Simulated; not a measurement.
# How long does CCSD(T) take for GePH6Br?

GePH6Br has 9 atoms, and is taken here as neutral and with spin multiplicity 1. A run at the CCSD(T)/def2-TZVPP level (222 basis functions) needed 22 s, on 8 threads of an Intel Xeon 6975P-C (Granite Rapids).

Neighbour distances: Ge–P 2.33 Å, Ge–H 1.52 to 1.54 Å, P–H 1.40 to 1.46 Å. No bond of normal length joins GePH6 and Br, which come within 2.07 Å. The geometry comes from a search for a transition state. Single points, computed with an electronic-structure code. Hardware for each run: 8 threads of an Intel Xeon 6975P-C (Granite Rapids).

| Method | Basis | Energy (hartree) | Correlation energy (hartree) | HOMO–LUMO gap (eV) | Wall time | Notes |
| --- | --- | --- | --- | --- | --- | --- |
| BLYP-D4 | def2-TZVPP (222 functions) | −4996.17918 | – | – | 0.75 s |  |
| PBE-D4 | def2-TZVPP (222 functions) | −4995.23553 | – | – | 0.80 s |  |
| B97M-V | def2-TZVPP (222 functions) | −4995.16166 | – | – | 2.9 s |  |
| r²SCAN-D4 | def2-TZVPP (222 functions) | −4996.05107 | – | – | 1.3 s |  |
| HF | STO-3G (51 functions) | −4936.72542 | – | – | 0.15 s |  |
| B3LYP-D4 | def2-TZVPP (222 functions) | −4996.21520 | – | – | 1.1 s |  |
| PBE0-D4 | def2-TZVPP (222 functions) | −4995.41261 | – | 5.61 | 1.2 s |  |
| ωB97M-V | def2-TZVPP (222 functions) | −4995.78890 | – | – | 2.4 s |  |
| PBE-QIDH | def2-TZVPP (222 functions) | −4994.68255 | – | – | 1.8 s | 23 frozen orbitals |
| MP2 | def2-QZVPP (428 functions) | −4993.41372 | −1.32251 | – | 7.0 s | 23 frozen orbitals |
| RPA@PBE | def2-TZVPP (222 functions) | −4993.12008 | −1.20076 | – | 1.6 s | 23 frozen orbitals |
| CCSD(T) | def2-TZVPP (222 functions) | −4992.78230 | −0.79346 | – | 22 s | 23 frozen orbitals |

At the same numerical settings on the same kind of machine, PBE-QIDH/def2-TZVPP took about 0.62 times as long as B97M-V/def2-TZVPP, RPA@PBE/def2-TZVPP about 0.55 times and CCSD(T)/def2-TZVPP about 7.6 times. A ratio under one can come from fewer iterations or a quieter host. No ratio to B97M-V/def2-TZVPP is drawn for MP2/def2-QZVPP, since the runs differ in settings.

The CCSD(T)/def2-TZVPP run was launched with `dft run in.yaml --threads 8 --pin off --events-out ev --progress --plain --max-ram 19148MiB`.

Each time is the wall time of a single run on a host shared with other jobs, which makes it rough. The program was a development build of December 2026, and later builds may differ in speed. Unless noted, its times include a search for a lower state from other starts. Results belong to these settings; their convergence is not shown here.
